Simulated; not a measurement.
# The cost of calculations on C2GeN

C2GeN (SMILES [C-]#C[N+]#[Ge-]) has 4 atoms, and is taken here with a charge of −1 and with spin multiplicity 1. A run at the CCSD(T)/def2-TZVPPD level (165 basis functions) took 23 s, on 2 threads of an Arm Neoverse V1.

Neighbour distances: Ge–N 1.64 Å, C–N 1.31 Å, C–C 1.25 Å. Single points, computed with an electronic-structure code. Each run used 2 threads of an Arm Neoverse V1.
- r²SCAN-D4 (def2-SVPD, 98 functions; no search from other starts): 1.4 s; energy −2207.45495 hartree
- HF (STO-3G, 33 functions): 0.14 s; energy −2180.00218 hartree

No ratio is drawn from the two times, since the runs differ in settings.

Another geometry was used too. Neighbour distances: Ge–N 1.69 Å, C–N 1.29 Å, C–C 1.27 Å. Single point, computed with an electronic-structure code. Settings: def2-TZVPPD (165 functions). CCSD(T) (12 frozen orbitals) took 23 s on 2 threads of an Arm Neoverse V1. Result: energy −2206.27067 hartree, correlation energy −0.79892 hartree.

The CCSD(T)/def2-TZVPPD run was launched with `dft run input.yaml --threads 2 --pin off --max-ram 4350MiB --events-out events.jsonl --progress --plain --runs-dir runs`.

Times are wall-clock times, each measured once on a host shared with other jobs, which makes it rough. The times of the program are those of a development build of December 2026. Unless noted, its times include a search for a lower state from other starts. Results belong to these settings; their convergence is not shown here.
